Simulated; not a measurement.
# Timings for CH3MgSSi: HF and r²SCAN

CH3MgSSi has 7 atoms, and is taken here with a charge of +1 and with spin multiplicity 1. A run at the r²SCAN-D4/def2-SVP level (83 basis functions) took 1.3 s, on 2 threads of an Intel Xeon at 2.7 GHz. Every run below took under ten seconds.

Neighbour distances include: Si–S 2.23 Å, Mg–S 2.57 Å, Mg–Si 2.58 Å, C–S 1.84 Å. Single points, computed with an electronic-structure code. Each one ran with 2 threads of an Intel Xeon at 2.7 GHz.
- r²SCAN-D4 (def2-SVP, 83 functions; no search from other starts): 1.3 s; energy −926.95875 hartree
- HF (STO-3G, 35 functions): 0.26 s; energy −914.87625 hartree

No ratio is drawn from the two times, since the runs differ in settings.

The r²SCAN-D4/def2-SVP run was launched with `dft run input.yaml --threads 2 --pin off --max-ram 4350MiB --events-out events.jsonl --progress --plain --runs-dir runs`.

Each time is the wall time of a single run on a shared host, where other jobs can slow it. The program was a development build of December 2026, and later builds may differ in speed. Unless noted, its times include a search for a lower state from other starts. The results hold for the settings shown, and need not be converged.
